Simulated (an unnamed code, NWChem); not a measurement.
# What PBE and MP2 cost for C5HN

C5HN (SMILES C#CC#CC#N) has 7 atoms, and is taken here as neutral and with spin multiplicity 1. A run at the MP2/def2-QZVPP level (366 basis functions) needed 80 s in the unnamed code, on 4 threads of an Intel Xeon at 2.5 GHz (Skylake/Cascade Lake).

Neighbour distances: C–N 1.16 Å, C–C 1.21 to 1.36 Å, C–H 1.06 Å. Single points, run with the unnamed code. Each one ran with 4 threads of an Intel Xeon at 2.5 GHz (Skylake/Cascade Lake).

| Method | Basis | Energy (hartree) | Correlation energy (hartree) | Wall time | Notes |
| --- | --- | --- | --- | --- | --- |
| LDA | def2-TZVPP | −243.62803 | – | 6.6 s |  |
| PBE-D4 | def2-TZVPP | −245.52931 | – | 9.3 s |  |
| r²SCAN-D4 | def2-TZVPP | −245.68064 | – | 13 s |  |
| B3LYP-D4 | def2-TZVPP | −245.83675 | – | 12 s |  |
| PBE0-D4 | def2-SVP (89 functions) | −245.25006 | – | 4.4 s |  |
| ωB97M-V | def2-TZVPP | −245.74123 | – | 23 s |  |
| B2PLYP | def2-TZVPP | −245.62999 | – | 26 s | 6 frozen orbitals |
| MP2 | def2-QZVPP (366 functions) | −245.30816 | −0.98509 | 80 s | 6 frozen orbitals |
| CCSD(T) | def2-TZVPP | −245.29252 | −0.97860 | 73 s | 6 frozen orbitals |

No ratio to PBE-D4/def2-TZVPP is drawn for the higher levels, because of different settings or possibly different loads on the hosts.

Neighbour distances at the start: C–N 1.18 Å, C–C 1.23 to 1.37 Å, C–H 1.08 Å. Geometry optimisations, run with the unnamed code.

| Method | Basis | Energy (hartree) | Dipole (D) | Wall time | Hardware | Notes |
| --- | --- | --- | --- | --- | --- | --- |
| PBE-D4 | def2-SVP (89 functions) | −245.25988 | 4.44 | 4.1 s | 2 threads, Arm Neoverse V1 |  |
| r²SCAN-D4 | def2-TZVPP | −245.68103 | 4.73 | 29 s | 4 threads, AMD EPYC (Zen 3) |  |
| PBE0-D4 | def2-TZVPP | −245.52187 | 4.64 | 28 s | 2 threads, Arm Neoverse V1 |  |
| B2PLYP | def2-TZVPP | −245.63032 | – | 1.7 min | 4 threads, AMD EPYC (Zen 3) | 6 frozen orbitals |

No ratio to PBE-D4/def2-SVP is drawn for r²SCAN-D4/def2-TZVPP, PBE0-D4/def2-TZVPP or B2PLYP/def2-TZVPP, since the runs differ in hardware or settings.

Another geometry was used too. Neighbour distances: C–N 1.15 Å, C–C 1.21 to 1.36 Å, C–H 1.05 Å. Single points, run with NWChem 7.3.0. Hardware for each run: 1 thread of an Intel Xeon at 2.6 GHz (Ice Lake).

| Method | Basis | Energy (hartree) | Correlation energy (hartree) | HOMO–LUMO gap (eV) | Dipole (D) | Notes |
| --- | --- | --- | --- | --- | --- | --- |
| HF | def2-SVP (89 functions) | −244.03334 | – | 11.89 | 4.79 | also forces |
| PBE0 | def2-SVP (89 functions) | −245.24505 | – | – | 4.46 | also forces |
| CCSD(T) | 6-31G** (89 functions) | −245.04908 | −0.82391 | – | – | 6 frozen orbitals |

No ratio to HF/def2-SVP is drawn for PBE0/def2-SVP or CCSD(T)/6-31G**, since the runs differ in settings.

The MP2/def2-QZVPP run was launched with `dft run input.yaml --threads 4 --pin off --max-ram 10240MiB --backend cpu --events-out ev --progress --plain --runs-dir out`.

Times are wall-clock times, each measured once on a shared host, where other jobs can slow it. The times of the unnamed code are those of a development build of December 2026. Unless noted, its times include a search for a lower state from other starts. The results hold for the settings shown, and need not be converged.
